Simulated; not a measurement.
# C4H9Cl3OTi at 3 levels of theory: results, times and hardware

C4H9Cl3OTi has 18 atoms, and is taken here with a charge of −1 and with spin multiplicity 2. A run at the HSE06-D4/def2-TZVP level (365 basis functions) finished in 9.0 s, on one NVIDIA H100 GPU and 2 threads of an AMD EPYC 7R13 (Zen 3), building on an earlier run. Every run below took under ten seconds.

Neighbour distances include: Ti–Cl 2.20 Å, Ti–O 1.73 Å, C–O 1.45 Å, C–C 1.53 Å. Single points, run with an electronic-structure code. Settings: def2-TZVP (365 functions); unrestricted; no search from other starts. Each one ran with one NVIDIA H100 GPU and 2 threads of an AMD EPYC 7R13 (Zen 3).

| Method | Energy (hartree) | Wall time | Notes |
| --- | --- | --- | --- |
| PBE-D4 | −2462.53928 | 9.0 s | started from an earlier run |
| HSE06-D4 | −2462.64900 | 9.0 s | started from an earlier run |
| PBE0-D4 | −2462.69501 | 9.5 s |  |

No ratio to PBE-D4 is drawn for HSE06-D4 or PBE0-D4, because of different settings or a start from an earlier run. The highest filled level lies above zero in at least one run, where the extra charge is then held only by the finite basis.

The HSE06-D4 run was launched with `dft run in.yaml --threads 2 --pin off --events-out ev --progress --plain --max-ram 32768MiB --backend cuda --devices 0, --max-vram 18GiB`.

Times are wall-clock times, each measured once on a shared host, where other jobs can slow it. Other jobs may have used the GPU too. The program was a development build of December 2026, and later builds may differ in speed. Results belong to these settings; their convergence is not shown here.
